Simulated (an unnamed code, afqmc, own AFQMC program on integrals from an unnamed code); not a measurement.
# The cost of calculations on CH8NOSi2

CH8NOSi2 has 13 atoms, and is taken here as neutral and with spin multiplicity 2. A run at the CCSD(T)/def2-TZVPP level (289 basis functions) took 27 s in the unnamed code, on one NVIDIA H100 GPU and 1 thread of an AMD EPYC 7R13 (Zen 3).

Neighbour distances include: Si–O 1.65 to 1.67 Å, Si–N 1.74 Å, Si–C 1.88 Å, Si–H 1.49 to 1.50 Å. Single points, run with the unnamed code. Settings: unrestricted. Each run used one NVIDIA H100 GPU and 1 thread of an AMD EPYC 7R13 (Zen 3).

| Method | Basis | Energy (hartree) | Correlation energy (hartree) | Wall time | Notes |
| --- | --- | --- | --- | --- | --- |
| PBE | def2-TZVP (215 functions) | −751.53737 | – | 1.9 s |  |
| r²SCAN | def2-TZVP (215 functions) | −751.90849 | – | 2.2 s |  |
| B3LYP | def2-TZVP (215 functions) | −752.10197 | – | 1.6 s |  |
| PBE0 | def2-TZVP (215 functions) | −751.60862 | – | 2.0 s |  |
| ωB97M-V | def2-TZVP (215 functions) | −751.93095 | – | 3.7 s |  |
| B2PLYP | def2-TZVP (215 functions) | −751.67230 | – | 2.1 s | 13 frozen orbitals |
| MP2 | def2-QZVPP (551 functions) | −750.84520 | −0.91619 | 7.5 s | 13 frozen orbitals |
| CCSD(T) | def2-TZVPP (289 functions) | −750.83767 | −0.93645 | 27 s | 13 frozen orbitals |

No ratio to PBE/def2-TZVP is drawn for the higher levels, because of different settings or searches for a lower state.

The geometry is the same as above. Single point, computed with afqmc (an in-house AFQMC program). Settings: def2-SVP (118 functions); unrestricted; 31 correlated electrons; integrals made beforehand; AFQMC/HF (phaseless, with the HF trial state; statistical error 2.85 millihartree) on one NVIDIA H100 GPU and 2 threads of an AMD EPYC 7R13 (Zen 3). Result: energy −750.23294 hartree.

The CCSD(T)/def2-TZVPP run was launched with `dft run in.yaml --threads 1 --pin off --events-out ev --progress --plain --max-ram 16896MiB --backend cuda --devices 0, --max-vram 18GiB`.

Times are wall-clock times, each measured once on a host shared with other jobs, which makes it rough. Other jobs may have used the GPU too. The unnamed code was a development build of December 2026, and later builds may differ in speed. Unless noted, its times include a search for a lower state from other starts. The results hold for the settings shown, and need not be converged.
